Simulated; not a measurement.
# CH5ClGeO at 11 levels of theory: results, times and hardware

CH5ClGeO (SMILES C[O][GeH2][Cl]) has 9 atoms, and is taken here as neutral and with spin multiplicity 1. A run at the CCSD(T)/def2-TZVPP level (222 basis functions) finished in 80 s, on 4 threads of an AMD EPYC 7B13 (Zen 3).

Neighbour distances include: Ge–Cl 2.13 Å, Ge–O 1.77 Å, C–O 1.41 Å, Ge–H 1.54 Å. Single points, computed with an electronic-structure code. Hardware for each run: 4 threads of an AMD EPYC 7B13 (Zen 3).

| Method | Basis | Energy (hartree) | Correlation energy (hartree) | HOMO–LUMO gap (eV) | Dipole (D) | Wall time | Notes |
| --- | --- | --- | --- | --- | --- | --- | --- |
| BLYP-D4 | def2-TZVPP (222 functions) | −2653.67422 | – | 5.55 | – | 1.4 s |  |
| revPBE-D4 | def2-TZVPP (222 functions) | −2653.38197 | – | 5.64 | – | 1.4 s |  |
| B97M-V | def2-TZVPP (222 functions) | −2653.12195 | – | 6.33 | – | 5.5 s |  |
| r²SCAN-D4 | def2-TZVPP (222 functions) | −2653.54887 | – | 6.27 | 2.67 | 3.1 s | also forces |
| CAM-B3LYP-D4 | def2-TZVPP (222 functions) | −2653.74284 | – | 10.51 | – | 2.5 s |  |
| HSE06-D4 | def2-TZVPP (222 functions) | −2653.09593 | – | 7.31 | – | 2.3 s |  |
| PBE0-D4 | def2-TZVPP (222 functions) | −2653.10941 | – | 8.09 | – | 2.2 s |  |
| B2PLYP | def2-TZVPP (222 functions) | −2653.06360 | – | – | – | 3.5 s | 16 frozen orbitals |
| MP2 | def2-QZVPP (423 functions) | −2651.85470 | −1.17087 | – | – | 14 s | 16 frozen orbitals |
| RPA@PBE | def2-TZVPP (222 functions) | −2651.93852 | −1.38130 | – | – | 3.1 s | 16 frozen orbitals |
| CCSD(T) | def2-TZVPP (222 functions) | −2651.54978 | −0.92677 | – | – | 80 s | 16 frozen orbitals |

With matching settings and hardware, B2PLYP/def2-TZVPP took about 2.6 times as long as BLYP-D4/def2-TZVPP, RPA@PBE/def2-TZVPP about 2.2 times and CCSD(T)/def2-TZVPP about 59 times. No ratio to BLYP-D4/def2-TZVPP is drawn for r²SCAN-D4/def2-TZVPP or MP2/def2-QZVPP, since the runs differ in settings.

The CCSD(T)/def2-TZVPP run was launched with `dft run in.yaml --threads 4 --pin off --events-out ev --progress --plain --max-ram 10444MiB`.

Each time is the wall time of a single run on a shared host, where other jobs can slow it. The program was a development build of December 2026, and later builds may differ in speed. Unless noted, its times include a search for a lower state from other starts. The results hold for the settings shown, and need not be converged.
